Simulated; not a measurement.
# Timings for Be31VSe32: PBEsol and HSE06

The system is a supercell of composition Be31VSe32. A run at the HSE06 level (64 atoms, 1×1×1 shifted k mesh) finished in 39 s, on one NVIDIA GB200 GPU and 8 threads of an Arm Neoverse V2. Every run below took under a minute.

Cell: 64 atoms, edges of 10.258 Å, angles of 90°, 16.86 Å³ per atom. Single point with forces, populations and analysis of states, computed with an electronic-structure code. Settings: plane waves to 420 eV with PAW; a 1×1×1 shifted k mesh; spin-polarised; symmetry off. HSE06 took 39 s on one NVIDIA GB200 GPU and 8 threads of an Arm Neoverse V2. Result: largest force 0.393 eV/Å.

At one k point in this cell, the results of HSE06 may be off.

Starting cell: 64 atoms, edges of 10.258 Å, angles of 90°, 16.86 Å³ per atom. Its atoms' positions may differ from those above. Relaxation of the atoms, run with an electronic-structure code. Further output: populations. Settings: plane waves to 420 eV with PAW; a 1×1×1 shifted k mesh; spin-polarised; symmetry off. PBEsol took 6.5 s on one NVIDIA GB200 GPU and 8 threads of an Arm Neoverse V2. Result: gap 0.43 eV, net moment 3.00 μB.

The HSE06 run was launched with `dft run in.yaml --threads 8 --pin off --max-ram 118750MiB --runs-dir r --events-out ev --progress --plain --backend cuda --devices 0, --max-vram 170GiB`.

Times are wall-clock times, each measured once on a host shared with other jobs, which makes it rough. Other jobs may have used the GPU too. The times of the program are those of a development build of December 2026. With spin, its times can include a search for a lower state. Gaps lie between the cell's highest filled and lowest empty level on the k mesh. Results belong to these settings; their convergence is not shown here.
